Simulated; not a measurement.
# Li31NiF32: results and run times by method

The system is a supercell of composition Li31NiF32 with a charge of +1 per cell. A run at the HSE06 level (64 atoms, 1×1×1 shifted k mesh) took 3.5 min, on 7 threads of an Arm Neoverse V2.

Cell: 64 atoms, edges of 8.015 Å, angles of 90°, 8.05 Å³ per atom. Single point with forces, populations and analysis of states, run with an electronic-structure code. Settings: plane waves to 420 eV with PAW; a 1×1×1 shifted k mesh; spin-polarised; symmetry off. HSE06 took 3.5 min on 7 threads of an Arm Neoverse V2. Result: gap 6.82 eV, largest force 0.050 eV/Å, net moment 2.00 μB.

Starting cell: 64 atoms, edges of 8.015 Å, angles of 90°, 8.05 Å³ per atom. Its atoms' positions may differ from those above. Relaxation of the atoms, run with an electronic-structure code. Further output: populations. Settings: plane waves to 420 eV with PAW; a 1×1×1 shifted k mesh; spin-polarised; symmetry off. PBEsol took 36 s on 7 threads of an Arm Neoverse V2. Result: gap 1.94 eV, net moment 2.00 μB.

The HSE06 run was launched with `dft run in.yaml --threads 7 --pin off --max-ram 13300MiB --runs-dir r --events-out ev --progress --plain`.

Each time is the wall time of a single run on a host shared with other jobs, which makes it rough. The times of the program are those of a development build of December 2026. With spin, its times can include a search for a lower state. Gaps lie between the cell's highest filled and lowest empty level on the k mesh. The 1×1×1 mesh is coarse, and a denser one would cost more. The results hold for the settings shown, and need not be converged.
